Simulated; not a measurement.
# How long does r²SCAN take for CH4CuFNSi?

CH4CuFNSi (SMILES C=[N+]([Cu])[SiH2]F) has 9 atoms, and is taken here with a charge of +1 and with spin multiplicity 1. A run at the r²SCAN-D4/def2-SVP level (111 basis functions) finished in 2.7 s, on 2 threads of an Arm Neoverse V1. Every run below took under ten seconds.

Neighbour distances include: Cu–N 2.01 Å, Si–F 1.62 Å, Si–N 1.81 Å, C–N 1.26 Å. Single points, run with an electronic-structure code. Hardware for each run: 2 threads of an Arm Neoverse V1.

| Method | Basis | Energy (hartree) | Wall time | Notes |
| --- | --- | --- | --- | --- |
| r²SCAN-D4 | def2-SVP (111 functions) | −2124.31501 | 2.7 s | no search from other starts |
| HF | STO-3G (46 functions) | −2097.33140 | 1.7 s |  |

No cost ratio is given, since the runs differ in settings.

The r²SCAN-D4/def2-SVP run was launched with `dft run input.yaml --threads 2 --pin off --max-ram 4350MiB --events-out events.jsonl --progress --plain --runs-dir runs`.

Each time is the wall time of a single run on a shared host, where other jobs can slow it. The times of the program are those of a development build of December 2026. Unless noted, its times include a search for a lower state from other starts. Results belong to these settings; their convergence is not shown here.
